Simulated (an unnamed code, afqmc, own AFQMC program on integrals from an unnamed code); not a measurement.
# GaBr at 14 levels of theory: results, times and hardware

GaBr has 2 atoms, and is taken here with a charge of +1 and with spin multiplicity 4, which need not be its ground state. A run at the CCSDT(Q)/cc-pVDZ level (54 basis functions) took 26 s in the unnamed code, on 1 thread of an AMD EPYC 7B13 (Zen 3).

Neighbour distances: Ga–Br 2.53 Å. Single points, run with the unnamed code.

| Method | Basis | Energy (hartree) | Correlation energy (hartree) | Wall time | Hardware | Notes |
| --- | --- | --- | --- | --- | --- | --- |
| PBE | cc-pVDZ (54 functions) | −4497.81448 | – | 8.5 s | 1 thread, AMD EPYC 7B13 (Zen 3) | unrestricted |
| B97M-V | cc-pVDZ (54 functions) | −4497.64888 | – | 40 s | 1 thread, AMD EPYC 7B13 (Zen 3) | unrestricted |
| r²SCAN | cc-pVDZ (54 functions) | −4498.46408 | – | 27 s | 1 thread, Arm Neoverse V1 | unrestricted |
| HF | cc-pVDZ (54 functions) | −4495.23142 | – | 3.9 s | 1 thread, AMD EPYC 7B13 (Zen 3) | unrestricted |
| B3LYP | cc-pVDZ (54 functions) | −4498.56921 | – | 8.5 s | 1 thread, AMD EPYC 7B13 (Zen 3) | unrestricted |
| PBE0 | cc-pVDZ (54 functions) | −4497.94536 | – | 7.0 s | 1 thread, Arm Neoverse V1 | unrestricted |
| ωB97X-V | cc-pVDZ (54 functions) | −4498.07065 | – | 9.0 s | 1 thread, AMD EPYC 7B13 (Zen 3) | unrestricted |
| B2PLYP | cc-pVDZ (54 functions) | −4497.65314 | – | 8.5 s | 1 thread, AMD EPYC 7B13 (Zen 3) | 28 frozen orbitals; unrestricted |
| MP2 | def2-SVP (64 functions) | −4494.84093 | −0.11072 | 9.0 s | 1 thread, AMD EPYC 7B13 (Zen 3) | 28 frozen orbitals; unrestricted |
| RPA@PBE | cc-pVDZ (54 functions) | −4495.42292 | −0.22483 | 11 s | 1 thread, AMD EPYC 7B13 (Zen 3) | 28 frozen orbitals; unrestricted |
| SC-NEVPT2(5,9) | cc-pVDZ (54 functions) | −4495.33484 | – | 31 s | 1 thread, AMD EPYC 7B13 (Zen 3) | frozen core; restricted open-shell; also forces |
| CCSD(T) | cc-pVDZ (54 functions) | −4495.35831 | −0.12689 | 17 s | 1 thread, AMD EPYC 7B13 (Zen 3) | 28 frozen orbitals; unrestricted; also forces |
| CCSD(T) | def2-TZVPP (96 functions) | −4495.47434 | −0.17730 | 45 s | 1 thread, Arm Neoverse V1 | 28 frozen orbitals; unrestricted |
| CCSDT(Q) | cc-pVDZ (54 functions) | −4495.36102 | −0.12960 | 26 s | 1 thread, AMD EPYC 7B13 (Zen 3) | 28 frozen orbitals; unrestricted |

No ratio to PBE/cc-pVDZ is drawn for the higher levels, because of different hardware or settings or searches for a lower state. CCSDT(Q)/cc-pVDZ lies 2.71 millihartree below CCSD(T)/cc-pVDZ.

The geometry is the same as above. Single point, run with afqmc (an in-house AFQMC program). Settings: cc-pVDZ (54 functions); unrestricted; 9 correlated electrons; integrals made beforehand. AFQMC/HF (phaseless, with the HF trial state; statistical error 1.36 millihartree) result: energy −4495.35894 hartree.

The CCSDT(Q)/cc-pVDZ run was launched with `dft run in.yaml --threads 1 --pin off --events-out ev --progress --plain --max-ram 2393MiB`.

Each time is the wall time of a single run on a shared host, where other jobs can slow it. The times of the unnamed code are those of a development build of December 2026. Unless noted, its times include a search for a lower state from other starts. Results belong to these settings; their convergence is not shown here.
